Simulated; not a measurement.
# NbBr4: results and run times by method

NbBr4 has 5 atoms, and is taken here with a charge of +1 and with spin multiplicity 1. A run at the PBE0-D4/def2-TZVP level (232 basis functions) needed 6.0 s, on 4 threads of an AMD EPYC 7B13 (Zen 3). Every run below took under ten seconds.

Neighbour distances: Nb–Br 2.43 Å. Single points, computed with an electronic-structure code. Settings: def2-TZVP (232 functions); no search from other starts; core potential. Hardware for each run: 4 threads of an AMD EPYC 7B13 (Zen 3).
- PBE-D4 (started from an earlier run): 2.9 s; energy −10352.07515 hartree, HOMO–LUMO gap 2.70 eV
- HF (started from an earlier run): 4.6 s; energy −10345.97869 hartree, HOMO–LUMO gap 10.22 eV
- PBE0-D4: 6.0 s; energy −10352.36861 hartree, HOMO–LUMO gap 4.42 eV

No ratio to PBE-D4 is drawn for PBE0-D4, since the runs differ in settings.

The PBE0-D4 run was launched with `dft run in.yaml --threads 4 --pin off --events-out ev --progress --plain --max-ram 4787MiB`.

Times are wall-clock times, each measured once on a host shared with other jobs, which makes it rough. The times of the program are those of a development build of December 2026. The results hold for the settings shown, and need not be converged.
